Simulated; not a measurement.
# Li2H2 at 10 levels of theory: results, times and hardware

Li2H2 has 4 atoms, and is taken here with a charge of +1 and with spin multiplicity 4, which need not be its ground state. A run at the RPA@PBE/def2-TZVP level (40 basis functions) finished in 0.35 s, on 4 threads of an Arm Neoverse V1, building on an earlier run.

No bond of normal length joins Li, Li, H and H, which come within 3.19 Å. Single points, run with an electronic-structure code. Settings: unrestricted. Hardware for each run: 4 threads of an Arm Neoverse V1.

| Method | Basis | Energy (hartree) | Correlation energy (hartree) | Wall time | Notes |
| --- | --- | --- | --- | --- | --- |
| BLYP-D4 | def2-TZVP (40 functions) | −15.78726 | – | 0.30 s | no search from other starts; started from an earlier run |
| PBE-D4 | def2-TZVP (40 functions) | −15.74594 | – | 0.25 s | no search from other starts; started from an earlier run |
| r²SCAN-D4 | def2-TZVP (40 functions) | −15.78137 | – | 0.70 s | no search from other starts; started from an earlier run |
| HF | STO-3G (12 functions) | −15.38691 | – | 0.05 s | no search from other starts |
| BHLYP-D4 | def2-TZVP (40 functions) | −15.77874 | – | 0.25 s | no search from other starts; started from an earlier run |
| PBE0-D4 | def2-TZVP (40 functions) | −15.75241 | – | 0.45 s | started from an earlier run |
| r²SCANh-D4 | def2-TZVP (40 functions) | −15.77911 | – | 0.75 s | no search from other starts; started from an earlier run |
| B2PLYP | def2-TZVP (40 functions) | −15.76576 | – | 0.30 s | no frozen orbitals; no search from other starts; started from an earlier run |
| MP2 | def2-TZVP (40 functions) | −15.73075 | −0.06126 | 0.10 s | no frozen orbitals; no search from other starts; started from an earlier run |
| RPA@PBE | def2-TZVP (40 functions) | −15.86844 | −0.20607 | 0.35 s | no frozen orbitals; no search from other starts; started from an earlier run |

No ratio to PBE-D4/def2-TZVP is drawn for the higher levels, because of different settings or a start from an earlier run.

The RPA@PBE/def2-TZVP run was launched with `dft run in.yaml --threads 4 --pin off --events-out ev --progress --plain --max-ram 3916MiB`.

Times are wall-clock times, each measured once on a shared host, where other jobs can slow it. The times of the program are those of a development build of December 2026. Unless noted, its times include a search for a lower state from other starts. The results hold for the settings shown, and need not be converged.
